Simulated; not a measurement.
# What PBE and B3LYP cost for C2H2BSi

C2H2BSi has 6 atoms, and is taken here with a charge of +1 and with spin multiplicity 1. A run at the B3LYP-D4/def2-TZVPP level (163 basis functions) took 2.4 s, on 2 threads of an Arm Neoverse V1. Every run below took under a minute.

Neighbour distances: Si–C 1.69 to 1.76 Å, B–C 1.47 Å, C–H 1.09 to 1.10 Å. Single points, computed with an electronic-structure code. Settings: def2-TZVPP (163 functions). Each run used 2 threads of an Arm Neoverse V1.
- PBE-D4: 3.9 s; energy −390.90866 hartree
- r²SCAN-D4: 9.0 s; energy −391.09067 hartree
- B3LYP-D4: 2.4 s; energy −391.20886 hartree
- PBE0-D4: 2.3 s; energy −390.91256 hartree, HOMO–LUMO gap 1.33 eV
- ωB97M-V: 12 s; energy −391.09044 hartree

With matching settings and hardware, r²SCAN-D4 took about 2.3 times as long as PBE-D4, and ωB97M-V about 3.1 times.

The B3LYP-D4 run was launched with `dft run in.yaml --threads 2 --pin off --events-out ev --progress --plain --max-ram 4352MiB`.

Times are wall-clock times, each measured once on a shared host, where other jobs can slow it. The times of the program are those of a development build of December 2026. Unless noted, its times include a search for a lower state from other starts. Results belong to these settings; their convergence is not shown here.
